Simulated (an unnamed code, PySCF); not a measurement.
# How long does PBE0 take for C4H8ClFO?

C4H8ClFO (SMILES FCOCCCCl) has 15 atoms, and is taken here as neutral and with spin multiplicity 1. A TDDFT calculation at the PBE0/def2-SVPD level (217 basis functions) finished in 37 s in PySCF, on 1 thread of an Arm Neoverse V1.

Neighbour distances include: C–Cl 1.79 Å, C–F 1.38 Å, C–O 1.36 to 1.43 Å, C–C 1.52 Å. TDDFT calculations with polarisability, run with PySCF 2.14.0 (with in-house routines). Settings: def2-SVPD (217 functions); density fitting. Each one ran with 1 thread of an Arm Neoverse V1.
- OLYP (6 singlets and 5 triplets; continuum solvent, chloroform): 33 s; lowest singlet excitation 6.40 eV, HOMO–LUMO gap 6.37 eV
- PBE0 (6 singlets and 2 triplets): 37 s; lowest singlet excitation 7.42 eV, HOMO–LUMO gap 8.99 eV

No ratio is drawn from the two times, since the runs differ in settings.

Neighbour distances include: C–Cl 1.79 Å, C–F 1.38 Å, C–O 1.36 to 1.43 Å, C–C 1.52 Å. Single point, computed with the unnamed code. Settings: def2-SVP (142 functions); no search from other starts. r²SCAN-D4 result: energy −791.89757 hartree.

The r²SCAN-D4/def2-SVP run was launched with `dft run input.yaml --threads 4 --pin off --max-ram 7830MiB --events-out events.jsonl --progress --plain --runs-dir runs`.

Times are wall-clock times, each measured once on a host shared with other jobs, which makes it rough. The unnamed code was a development build of December 2026. The results hold for the settings shown, and need not be converged.
